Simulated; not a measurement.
Pd2O2: results and run times by method

Pd2O2 has 4 atoms, and is taken here with a charge of −1 and with spin multiplicity 4, which need not be its ground state. A run at the RPA@PBE/def2-TZVPD level (160 basis functions) took 9.0 s, on 2 threads of an Arm Neoverse V2, building on an earlier run.

Neighbour distances: Pd–Pd 2.67 Å, Pd–O 2.01 Å. Single points, run with an electronic-structure code. Settings: def2-TZVPD (160 functions); unrestricted; no search from other starts; core potential; started from an earlier run. Each run used 2 threads of an Arm Neoverse V2.

Method     Energy (hartree)  Correlation energy (hartree)  Wall time  Notes
PBE-D4     −406.20621        –                             6.0 s
r²SCAN-D4  −406.31747        –                             12 s
HF         −403.77532        –                             9.5 s
HSE06-D4   −406.08057        –                             17 s
LC-ωPBE    −406.18677        –                             19 s
PBE0-D4    −406.08819        –                             16 s
PBE-QIDH   −405.78903        –                             12 s       2 frozen orbitals
MP2        −405.11587        −1.34054                      13 s       2 frozen orbitals
RPA@PBE    −405.74099        −2.15627                      9.0 s      2 frozen orbitals

No ratio to PBE-D4 is drawn for the higher levels, because of a start from an earlier run. The highest filled level lies above zero in at least one run, where the extra charge is then held only by the finite basis. ⟨S²⟩ of the unrestricted determinant reaches 4.83, against 3.75 for a pure spin state.

The RPA@PBE run was launched with:
    dft run in.yaml --threads 2 --pin off --events-out ev --progress --plain --max-ram 4352MiB

Times are wall-clock times, each measured once on a shared host, where other jobs can slow it. The times of the program are those of a development build of December 2026. The results hold for the settings shown, and need not be converged.
